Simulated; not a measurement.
# How long does CCSD(T) take for C2H4OSi?

C2H4OSi has 8 atoms, and is taken here as neutral and with spin multiplicity 1. A run at the CCSD(T)/def2-TZVPP level (191 basis functions) took 33 s, on 2 threads of an Intel Xeon Platinum 8488C (Sapphire Rapids).

Neighbour distances include: Si–C 1.88 Å, C–O 1.36 Å, C–C 1.35 Å, Si–H 1.54 Å. Single points, run with an electronic-structure code. Settings: def2-TZVPP (191 functions). Hardware for each run: 2 threads of an Intel Xeon Platinum 8488C (Sapphire Rapids).
- PBE-D4: 1.4 s; energy −442.99273 hartree
- r²SCAN-D4: 2.5 s; energy −443.20220 hartree
- B3LYP-D4: 2.0 s; energy −443.35297 hartree
- PBE0-D4: 1.9 s; energy −443.02140 hartree, HOMO–LUMO gap 3.84 eV
- ωB97M-V: 5.0 s; energy −443.23996 hartree
- CCSD(T) (8 frozen orbitals): 33 s; energy −442.56808 hartree, correlation energy −0.72593 hartree

With matching settings and hardware, r²SCAN-D4 took about 1.8 times as long as PBE-D4, ωB97M-V about 3.6 times and CCSD(T) about 23 times.

The CCSD(T) run was launched with `dft run in.yaml --threads 2 --pin off --events-out ev --progress --plain --max-ram 4352MiB`.

Each time is the wall time of a single run on a shared host, where other jobs can slow it. The times of the program are those of a development build of December 2026. Unless noted, its times include a search for a lower state from other starts. Results belong to these settings; their convergence is not shown here.
